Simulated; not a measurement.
# The cost of calculations on ZrSi17N24

The system is a supercell of composition ZrSi17N24 with a charge of −1 per cell. A run at the HSE06 level (42 atoms, 1×1×1 shifted k mesh) finished in 22 s, on 8 threads of an AMD EPYC 9R45 (Zen 5), building on an earlier run. Every run below took under a minute.

Cell: 42 atoms, edges of 7.663, 7.663 and 8.778 Å, angles of 90°, 90° and 120°, 10.63 Å³ per atom. Single points with forces, run with an electronic-structure code. Settings: spin-polarised; total moment held. Each one ran with 8 threads of an AMD EPYC 9R45 (Zen 5).

| Method | Basis | k mesh | Gap (eV) | Largest force (eV/Å) | Net moment (μB) | Wall time | Notes |
| --- | --- | --- | --- | --- | --- | --- | --- |
| PBE | PAW (an earlier set), 420 eV | 2×2×2 shifted | 0.67 | 0.178 | 1.00 | 5.8 s | started from an earlier run; also populations, field gradients and analysis of states |
| r²SCAN | PAW (an earlier set), 500 eV | 1×1×1 shifted | 1.20 | 0.396 | 1.00 | 5.3 s |  |
| HSE06 | PAW (an earlier set), 420 eV | 1×1×1 shifted | 1.92 | 0.345 | 1.00 | 22 s | started from an earlier run; also populations, field gradients and analysis of states |

No ratio to PBE is drawn for r²SCAN or HSE06, since the runs differ in settings.

The HSE06 run was launched with `dft run input.yaml --threads 8 --pin off --max-ram 18841MiB --backend cpu --events-out ev --progress --plain --runs-dir out`.

Times are wall-clock times, each measured once on a host shared with other jobs, which makes it rough. The times of the program are those of a development build of December 2026. With spin, its times can include a search for a lower state. Gaps lie between the cell's highest filled and lowest empty level on the k mesh. The 1×1×1 mesh is coarse, and a denser one would cost more. Results belong to these settings; their convergence is not shown here.
